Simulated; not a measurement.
# Be6S6: results and run times by method

Be6S6 has 12 atoms, and is taken here with a charge of −1 and with spin multiplicity 2. A run at the PBE0-D4/def2-SVP level (162 basis functions) took 48 s, on 4 threads of an Arm Neoverse V2.

Neighbour distances: Be–S 1.90 Å. Single points, computed with an electronic-structure code. Settings: def2-SVP (162 functions); unrestricted; no search from other starts. Each one ran with 4 threads of an Arm Neoverse V2.

| Method | Energy (hartree) | Wall time | Notes |
| --- | --- | --- | --- |
| PBE-D4 | −2476.18578 | 27 s | started from an earlier run |
| B97M-V | −2476.90829 | 95 s | started from an earlier run |
| PBE0-D4 | −2476.41117 | 48 s |  |

No ratio to PBE-D4 is drawn for B97M-V or PBE0-D4, because of different settings or a start from an earlier run. The highest filled level lies above zero in at least one run, where the extra charge is then held only by the finite basis.

The PBE0-D4 run was launched with `dft run in.yaml --threads 4 --pin off --events-out ev --progress --plain --max-ram 4787MiB`.

Each time is the wall time of a single run on a shared host, where other jobs can slow it. The program was a development build of December 2026, and later builds may differ in speed. Results belong to these settings; their convergence is not shown here.
